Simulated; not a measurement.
# The cost of calculations on CH9NSSi2

CH9NSSi2 (SMILES C[SiH2]N[SiH2]S) has 14 atoms, and is taken here as neutral and with spin multiplicity 1. A run at the CCSD(T)/def2-SVP level (127 basis functions) took 14 s, on 2 threads of an Intel Xeon Platinum 8259CL (Cascade Lake). Every run below took under a minute.

Neighbour distances include: Si–S 2.17 Å, Si–N 1.73 to 1.75 Å, Si–C 1.88 Å, S–H 1.35 Å. Single points, computed with an electronic-structure code. Each run used 2 threads of an Intel Xeon Platinum 8259CL (Cascade Lake).

| Method | Basis | Energy (hartree) | Correlation energy (hartree) | Wall time | Notes |
| --- | --- | --- | --- | --- | --- |
| MP2 | def2-TZVPP (314 functions) | −1073.94815 | −0.81848 | 13 s | 17 frozen orbitals |
| CCSD(T) | def2-SVP (127 functions) | −1073.40513 | −0.73732 | 14 s | 17 frozen orbitals |

No ratio is drawn from the two times, since the runs differ in settings.

Another geometry was used too. Neighbour distances include: Si–S 2.15 Å, Si–N 1.72 to 1.74 Å, Si–C 1.89 Å, S–H 1.32 Å. Single point, run with an electronic-structure code. Settings: def2-SVP (127 functions); no search from other starts. r²SCAN-D4 took 2.4 s on 2 threads of an AMD EPYC 7R43 (Zen 3). Result: energy −1075.01171 hartree.

The CCSD(T)/def2-SVP run was launched with `dft run input.yaml --threads 2 --pin off --max-ram 5220MiB --events-out events.jsonl --progress --plain --runs-dir runs`.

Each time is the wall time of a single run on a host shared with other jobs, which makes it rough. The program was a development build of December 2026, and later builds may differ in speed. Unless noted, its times include a search for a lower state from other starts. Results belong to these settings; their convergence is not shown here.
